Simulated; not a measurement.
# GeSi15C16: results and run times by method

The system is a supercell of composition GeSi15C16 with a charge of +1 per cell. A run at the HSE06 level (32 atoms, 1×1×1 shifted k mesh) finished in 32 s, on 8 threads of an Arm Neoverse V2, building on an earlier run. Every run below took under a minute.

Cell: 32 atoms, edges of 6.188, 6.188 and 10.129 Å, angles of 90°, 90° and 120°, 10.50 Å³ per atom. Single points with forces, computed with an electronic-structure code. Settings: a 1×1×1 shifted k mesh; spin-polarised; total moment held. Each run used 8 threads of an Arm Neoverse V2.

| Method | Basis | Gap (eV) | Largest force (eV/Å) | Net moment (μB) | Wall time | Notes |
| --- | --- | --- | --- | --- | --- | --- |
| LDA | PAW (an earlier set), 420 eV | 0.11 | 0.139 | 1.00 | 2.9 s |  |
| PBE | PAW (an earlier set), 550 eV | 0.14 | 0.019 | 1.00 | 4.0 s |  |
| r²SCAN | PAW (an earlier set), 500 eV | 0.22 | 0.098 | 1.00 | 6.3 s |  |
| HSE06 | PAW (an earlier set), 420 eV | – | 0.126 | – | 32 s | started from an earlier run; also populations, field gradients and analysis of states |

No ratio to PBE is drawn for r²SCAN or HSE06, since the runs differ in settings. At one k point in this cell, the results of HSE06 may be off.

The HSE06 run was launched with `dft run input.yaml --threads 8 --pin off --max-ram 19783MiB --backend cpu --events-out ev --progress --plain --runs-dir out`.

Each time is the wall time of a single run on a shared host, where other jobs can slow it. The times of the program are those of a development build of December 2026. With spin, its times can include a search for a lower state. Gaps lie between the cell's highest filled and lowest empty level on the k mesh. The 1×1×1 mesh is coarse, and a denser one would cost more. The results hold for the settings shown, and need not be converged.
